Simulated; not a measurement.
# What PBE and HSE06 cost for Ga36CN36

The system is a supercell of composition Ga36CN36. A run at the HSE06 level (73 atoms, 1×1×1 shifted k mesh) needed 27 s, on one NVIDIA H100 GPU and 4 threads of an AMD EPYC 7R13 (Zen 3), building on an earlier run.

Cell: 73 atoms, edges of 9.656, 9.656 and 10.487 Å, angles of 90°, 90° and 120°, 11.60 Å³ per atom. Single points with forces, computed with an electronic-structure code. Settings: no spin polarisation. Each one ran with one NVIDIA H100 GPU and 4 threads of an AMD EPYC 7R13 (Zen 3).

| Method | Basis | k mesh | Gap (eV) | Largest force (eV/Å) | Wall time | Notes |
| --- | --- | --- | --- | --- | --- | --- |
| PBE | PAW (an earlier set), 420 eV | 2×2×2 shifted | 0.59 | 0.285 | 8.7 s | started from an earlier run; also populations and analysis of states |
| r²SCAN | PAW (an earlier set), 500 eV | 2×2×2 shifted | 0.84 | 0.362 | 6.4 s |  |
| HSE06 | PAW (an earlier set), 420 eV | 1×1×1 shifted | 1.93 | 0.475 | 27 s | started from an earlier run; also populations and analysis of states |

No ratio to PBE is drawn for r²SCAN or HSE06, since the runs differ in settings.

Each time is the wall time of a single run on a host shared with other jobs, which makes it rough. Other jobs may have used the GPU too. The program was a development build of December 2026, and later builds may differ in speed. Gaps lie between the cell's highest filled and lowest empty level on the k mesh. The 1×1×1 mesh is coarse, and a denser one would cost more. The results hold for the settings shown, and need not be converged.
